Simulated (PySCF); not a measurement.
# What OPBE and LC-ωPBE cost for C3H8NS

C3H8NS (SMILES C[NH+](C)C=S) has 13 atoms, and is taken here with a charge of +1 and with spin multiplicity 1. A run at the LC-ωPBE/ma-def2-TZVP level (229 basis functions) took 23 s in PySCF, on 1 thread of an Arm Neoverse V2. Every run below took under a minute.

Neighbour distances: C–S 1.58 Å, C–N 1.49 to 1.50 Å, N–H 1.03 Å, C–H 1.10 Å. Single points, computed with PySCF 2.14.0 (with in-house routines). Settings: density fitting. Hardware for each run: 1 thread of an Arm Neoverse V2.

| Method | Basis | Energy (hartree) | HOMO–LUMO gap (eV) | Wall time |
| --- | --- | --- | --- | --- |
| OPBE | def2-TZVP (209 functions) | −571.76352 | 2.40 | 19 s |
| LC-ωPBE | ma-def2-TZVP (229 functions) | −571.63211 | 9.62 | 23 s |
| ωB97X-D3(BJ) | def2-TZVP (209 functions) | −571.95971 | 9.22 | 9.8 s |

With matching settings and hardware, ωB97X-D3(BJ)/def2-TZVP took about 0.52 times as long as OPBE/def2-TZVP. A ratio under one can come from fewer iterations or a quieter host. No ratio to OPBE/def2-TZVP is drawn for LC-ωPBE/ma-def2-TZVP, since the runs differ in settings.

Each time is the wall time of a single run on a shared host, where other jobs can slow it. Results belong to these settings; their convergence is not shown here.
